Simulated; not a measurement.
# C7H6N2 at 3 levels of theory: results, times and hardware

C7H6N2 (SMILES C#Cc1ccc(N)cn1) has 15 atoms, and is taken here as neutral and with spin multiplicity 1. A run at the CCSD(T)/def2-SVP level (156 basis functions) took 4.1 min, on 2 threads of an AMD EPYC (Zen 3). Every run below took under five minutes.

Neighbour distances: C–N 1.33 to 1.38 Å, C–C 1.23 to 1.43 Å, N–H 1.02 Å, C–H 1.08 to 1.11 Å. Single points, run with an electronic-structure code. Each run used 2 threads of an AMD EPYC (Zen 3).
- MP2 (def2-TZVPP, 363 functions; 9 frozen orbitals): 68 s; energy −379.01913 hartree, correlation energy −1.49102 hartree
- CCSD(T) (def2-SVP, 156 functions; 9 frozen orbitals): 4.1 min; energy −378.43161 hartree, correlation energy −1.32247 hartree

No ratio is drawn from the two times, since the runs differ in settings.

Another geometry was used too. Neighbour distances: C–N 1.31 to 1.37 Å, C–C 1.20 to 1.42 Å, N–H 1.01 Å, C–H 1.05 to 1.08 Å. Single point, run with an electronic-structure code. Settings: def2-SVP (156 functions); no search from other starts. r²SCAN-D4 took 7.2 s on 2 threads of an AMD EPYC (Zen 3). Result: energy −379.29114 hartree, HOMO–LUMO gap 3.78 eV.

The CCSD(T)/def2-SVP run was launched with `dft run input.yaml --threads 2 --pin off --max-ram 5220MiB --events-out events.jsonl --progress --plain --runs-dir runs`.

Times are wall-clock times, each measured once on a host shared with other jobs, which makes it rough. The program was a development build of December 2026, and later builds may differ in speed. Unless noted, its times include a search for a lower state from other starts. The results hold for the settings shown, and need not be converged.
